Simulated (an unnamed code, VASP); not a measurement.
# What LDA and r²SCAN cost for Si107C111

The system is a supercell of composition Si107C111. A relaxation of the atoms at the r²SCAN level (218 atoms, 1×1×1 k mesh) finished in 5.7 min in the unnamed code, on 8 threads of an Arm Neoverse V2.

Starting cell: 218 atoms, edges of 13.069 Å, angles of 90°, 10.24 Å³ per atom. Relaxation of the atoms, run with the unnamed code. Settings: plane waves to 500 eV with PAW; a 1×1×1 k mesh; no spin polarisation. r²SCAN took 5.7 min on 8 threads of an Arm Neoverse V2. Result: gap 1.58 eV.

Cell: 218 atoms, edges of 13.069 Å, angles of 90°, 10.24 Å³ per atom. Its atoms' positions may differ from those above. Single point with forces and stress, computed with VASP 6.6.1. Settings: plane waves to 520 eV with PAW (C, Si); a 1×1×1 k mesh; no spin polarisation. r²SCAN result: gap 1.65 eV, pressure 1.3 GPa, largest force 0.069 eV/Å.

Another structure of this composition, at the start: 218 atoms, edges of 12.987 Å, angles of 90°, 10.05 Å³ per atom. Relaxation of the atoms, run with the unnamed code. Settings: plane waves to 500 eV with PAW; a 1×1×1 k mesh; no spin polarisation. LDA took 6.4 min on 8 threads of an Arm Neoverse V1. Result: gap 1.26 eV.

The r²SCAN (unnamed code) run was launched with `dft run input.yaml --threads 8 --pin off --max-ram 20480MiB --backend cpu --events-out ev --progress --plain --runs-dir out`.

Times are wall-clock times, each measured once on a shared host, where other jobs can slow it. The unnamed code was a development build of December 2026, and later builds may differ in speed. Gaps lie between the cell's highest filled and lowest empty level on the k mesh. The results hold for the settings shown, and need not be converged.
